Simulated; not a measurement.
# HgCdTe2 at 3 levels of theory: results, times and hardware

The system is a crystal of composition HgCdTe2. A run at the HSE06 level (4 atoms, 4×4×4 k mesh) needed 5.1 min, on 2 threads of an Intel Xeon Platinum 8259CL (Cascade Lake). Every run below took under ten minutes.

Cell: 4 atoms, space group P-4m2, edges of 4.648, 4.648 and 6.549 Å, angles of 90°, 35.38 Å³ per atom. Single points with forces and stress, run with an electronic-structure code. Settings: a 4×4×4 k mesh; no spin polarisation.
- PBE (plane waves to 420 eV with PAW): 4.1 s on 4 threads of an Arm Neoverse N1; no gap, pressure 1.3 GPa, largest force 0.030 eV/Å
- r²SCAN (plane waves to 500 eV with PAW): 6.6 s on 2 threads of an Intel Xeon Platinum 8488C (Sapphire Rapids); gap 0.28 eV, pressure 0.1 GPa, largest force 0.010 eV/Å
- HSE06 (plane waves to 420 eV with PAW; also bands on a path): 5.1 min on 2 threads of an Intel Xeon Platinum 8259CL (Cascade Lake); gap 0.66 eV, pressure 0.0 GPa, largest force 0.035 eV/Å

No ratio to PBE is drawn for r²SCAN or HSE06, since the runs differ in hardware and settings. HSE06 gives a gap of 0.66 eV where PBE gives none.

Starting cell: 4 atoms, space group P-4m2, edges of 4.697, 4.697 and 6.626 Å, angles of 90°, 36.55 Å³ per atom. Relaxation of cell and atoms, computed with an electronic-structure code. Settings: plane waves to 500 eV with PAW; a 6×6×4 k mesh; no spin polarisation. r²SCAN took 95 s on 2 threads of an Intel Xeon Platinum 8259CL (Cascade Lake). Result: relaxed volume 35.38 Å³/atom, gap 0.28 eV.

The HSE06 run was launched with `dft run input.yaml --threads 2 --pin off --max-ram 2211MiB --backend cpu --events-out ev --progress --plain --runs-dir out`.

Times are wall-clock times, each measured once on a host shared with other jobs, which makes it rough. The times of the program are those of a development build of December 2026. Gaps are read on the k mesh, which can miss the band edges. Results belong to these settings; their convergence is not shown here.
